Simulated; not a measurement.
CH3LiOS: results and run times by method

CH3LiOS has 7 atoms, and is taken here as neutral and with spin multiplicity 1. A run at the r²SCAN-D4/def2-SVP level (70 basis functions) finished in 1.4 s, on 2 threads of an Arm Neoverse V1. Every run below took under ten seconds.

Neighbour distances include: C–S 1.62 Å, Li–S 2.46 Å, C–O 1.32 Å, Li–O 2.07 Å. Single points, computed with an electronic-structure code. Each run used 2 threads of an Arm Neoverse V1.

Method     Basis                    Energy (hartree)  Wall time  Notes
r²SCAN-D4  def2-SVP (70 functions)  −520.46530        1.4 s      no search from other starts
HF         STO-3G (27 functions)    −513.45399        0.10 s

No cost ratio is given, since the runs differ in settings.

The r²SCAN-D4/def2-SVP run was launched with:
    dft run input.yaml --threads 2 --pin off --max-ram 4350MiB --events-out events.jsonl --progress --plain --runs-dir runs

Times are wall-clock times, each measured once on a host shared with other jobs, which makes it rough. The times of the program are those of a development build of December 2026. Unless noted, its times include a search for a lower state from other starts. Results belong to these settings; their convergence is not shown here.
